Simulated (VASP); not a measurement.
# How long does r²SCAN take for LiMg?

The system is a crystal of composition LiMg. A relaxation of cell and atoms at the r²SCAN level (2 atoms, 8×8×8 k mesh) took 24 min in VASP, with 1 MPI rank on an AMD EPYC 7R43 (Zen 3).

Starting cell: 2 atoms, space group R-3m, edges of 5.385 Å, angles of 33.4°, 21.03 Å³ per atom. Relaxations of cell and atoms, run with VASP 6.6.1. Settings: no spin polarisation.

| Method | Basis | k mesh | Relaxed volume (Å³/atom) | Gap (eV) | Wall time | Hardware |
| --- | --- | --- | --- | --- | --- | --- |
| LDA | PAW (Li_sv, Mg), 600 eV | 18×18×18 | 19.59 | none | 7.9 min | 1 MPI rank, Intel Xeon 6975P-C (Granite Rapids) |
| PBE | PAW (Li_sv, Mg), 600 eV | 3×3×3 | 21.30 | none | 27 s | 1 MPI rank, AMD EPYC 9R45 (Zen 5) |
| r²SCAN | PAW (Li_sv, Mg), 600 eV | 8×8×8 | 20.94 | none | 24 min | 1 MPI rank, AMD EPYC 7R43 (Zen 3) |
| r²SCAN | PAW (Li_sv, Mg), 830 eV | 10×10×10 | 21.07 | none | 18 min | 1 MPI rank, Intel Xeon 6975P-C (Granite Rapids) |

No ratio to PBE is drawn for r²SCAN (8×8×8 mesh) or r²SCAN (10×10×10 mesh), since the runs differ in hardware and settings. The time of r²SCAN (8×8×8 mesh) includes a first step with PBE, which took 87 s. The time of r²SCAN (10×10×10 mesh) includes a first relaxation with PBE, which took 2.5 min. A busy host probably lengthened the runs of r²SCAN (8×8×8 mesh) and r²SCAN (10×10×10 mesh).

Each step of the r²SCAN (8×8×8 mesh) run was launched with `mpirun -np 1 vasp_std > vasp.out`.

Times are wall-clock times, each measured once on a shared host, where other jobs can slow it. The 3×3×3 mesh is coarse, and a denser one would cost more. The results hold for the settings shown, and need not be converged.
